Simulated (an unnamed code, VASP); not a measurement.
# How long does HSE06 take for Al31NO48?

The system is a supercell of composition Al31NO48 with a charge of +1 per cell. A run at the HSE06 level (80 atoms, 1×1×1 k mesh) took 70 s in the unnamed code, on 8 threads of an AMD EPYC 9R45 (Zen 5), building on an earlier run.

Cell: 80 atoms, edges of 10.361 Å, angles of 55.3°, 8.76 Å³ per atom. Single points with forces, run with the unnamed code. Settings: a 1×1×1 k mesh; spin-polarised; total moment held. Each one ran with 8 threads of an AMD EPYC 9R45 (Zen 5).

| Method | Basis | Gap (eV) | Largest force (eV/Å) | Net moment (μB) | Wall time | Notes |
| --- | --- | --- | --- | --- | --- | --- |
| PBE | PAW (an earlier set), 420 eV | 1.29 | 0.005 | 1.00 | 2.7 s | started from an earlier run |
| r²SCAN | PAW (an earlier set), 500 eV | 2.10 | 0.205 | 1.00 | 12 s |  |
| HSE06 | PAW (an earlier set), 420 eV | 3.42 | 0.898 | 1.00 | 70 s | started from an earlier run; also populations, field gradients and analysis of states |

No ratio to PBE is drawn for r²SCAN or HSE06, since the runs differ in settings. From PBE to HSE06 the gap goes from 1.29 to 3.42 eV.

The cell is the same as above. Single points with forces, stress and populations, computed with VASP 6.6.1. Settings: a 1×1×1 k mesh; spin-polarised; total moment held. Each run used one NVIDIA H100 GPU and 1 MPI rank on an AMD EPYC 7R13 (Zen 3).

| Method | Basis | Largest force (eV/Å) | Net moment (μB) |
| --- | --- | --- | --- |
| PBE | PAW (Al, N, O), 520 eV | 0.196 | 1.00 |
| r²SCAN | PAW (Al, N, O), 580 eV | 0.106 | 1.00 |

The HSE06 run was launched with `dft run input.yaml --threads 8 --pin off --max-ram 18841MiB --backend cpu --events-out ev --progress --plain --runs-dir out`.

Times are wall-clock times, each measured once on a shared host, where other jobs can slow it. Other jobs may have used the GPU too. The unnamed code was a development build of December 2026, and later builds may differ in speed. With spin, its times can include a search for a lower state. Gaps lie between the cell's highest filled and lowest empty level on the k mesh. The 1×1×1 mesh is coarse, and a denser one would cost more. Results belong to these settings; their convergence is not shown here.
